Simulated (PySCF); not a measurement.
C7H12O3 at 2 levels of theory: results, times and hardware

C7H12O3 (SMILES CC(C)OC1CC(=O)CO1) has 22 atoms, and is taken here as neutral and with spin multiplicity 1. An NMR calculation at the PBE0/pcSseg-1 level (230 basis functions) needed 39 s in PySCF, on 1 thread of an AMD EPYC 9R45 (Zen 5). Every run below took under a minute.

Neighbour distances: C–O 1.20 to 1.42 Å, C–C 1.52 Å, C–H 1.10 to 1.11 Å. NMR calculations, run with PySCF 2.14.0 (with in-house routines). Settings: pcSseg-1 (230 functions); density fitting. Each run used 1 thread of an AMD EPYC 9R45 (Zen 5).

Method    Mean C shielding (ppm)  Mean H shielding (ppm)  HOMO–LUMO gap (eV)  Wall time  Notes
PBE0      103.8                   28.92                   6.55                39 s       also field gradients and fields on a grid
mPW1PW91  102.9                   28.97                   6.57                30 s

No ratio is drawn from the two times, since the runs differ in settings.

Times are wall-clock times, each measured once on a host shared with other jobs, which makes it rough. Results belong to these settings; their convergence is not shown here.
